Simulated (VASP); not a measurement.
# Timings for SnC4N2H6S2: LDA, r²SCAN and more

The system is a periodic cell of composition SnC4N2H6S2. A run at the r²SCAN level (30 atoms, 4×3×5 k mesh) took 5.1 min in VASP, on one NVIDIA H100 GPU and 4 MPI ranks on an AMD EPYC 7R13 (Zen 3).

Cell: 30 atoms, space group Pmmn, edges of 7.769, 9.654 and 5.569 Å, angles of 90°, 13.92 Å³ per atom. Single points with forces and stress, computed with VASP 6.6.1. Settings: a 4×3×5 k mesh; no spin polarisation.
- LDA (plane waves to 520 eV with PAW (C, H, N, S, Sn_d); also field gradients): 16 min with 1 MPI rank on an AMD EPYC (Zen 5); gap 3.80 eV, pressure −1.7 GPa, largest force 0.488 eV/Å
- PBEsol (plane waves to 600 eV with PAW (C, H, N, S, Sn_d); also fields on a grid): 18 min with 1 MPI rank on an AMD EPYC (Zen 5); gap 3.88 eV, pressure 0.3 GPa, largest force 0.470 eV/Å
- r²SCAN (plane waves to 580 eV with PAW (C, H, N, S, Sn_d); also field gradients): 5.1 min on one NVIDIA H100 GPU and 4 MPI ranks on an AMD EPYC 7R13 (Zen 3); gap 4.31 eV, pressure −0.5 GPa, largest force 0.442 eV/Å

No ratio to LDA is drawn for r²SCAN, since the runs differ in hardware and settings. The time of r²SCAN includes a first step with PBE, which took 2.7 min. A busy host probably lengthened the run of r²SCAN.

Each step of the r²SCAN run was launched with `mpirun -np 4 vasp_std > vasp.out`.

Times are wall-clock times, each measured once on a host shared with other jobs, which makes it rough. Other jobs may have used the GPU too. Gaps are read on the k mesh, which can miss the band edges. The results hold for the settings shown, and need not be converged.
